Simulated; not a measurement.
# CH6OSn at 2 levels of theory: results, times and hardware

CH6OSn has 9 atoms, and is taken here as neutral and with spin multiplicity 1. A run at the r²SCAN-D4/def2-SVP level (84 basis functions) finished in 1.9 s, on 2 threads of an Intel Xeon at 2.5 GHz (Skylake/Cascade Lake). Every run below took under ten seconds.

Neighbour distances include: Sn–O 2.53 Å, C–O 1.41 Å, Sn–H 1.82 to 1.83 Å, O–H 0.96 Å. Single points, computed with an electronic-structure code. Each one ran with 2 threads of an Intel Xeon at 2.5 GHz (Skylake/Cascade Lake).

| Method | Basis | Energy (hartree) | Wall time | Notes |
| --- | --- | --- | --- | --- |
| r²SCAN-D4 | def2-SVP (84 functions) | −331.11633 | 1.9 s | no search from other starts; core potential |
| HF | STO-3G (43 functions) | −6077.94828 | 0.96 s |  |

No cost ratio is given, since the runs differ in settings.

The r²SCAN-D4/def2-SVP run was launched with `dft run input.yaml --threads 2 --pin off --max-ram 4350MiB --events-out events.jsonl --progress --plain --runs-dir runs`.

Times are wall-clock times, each measured once on a host shared with other jobs, which makes it rough. The program was a development build of December 2026, and later builds may differ in speed. Unless noted, its times include a search for a lower state from other starts. The results hold for the settings shown, and need not be converged.
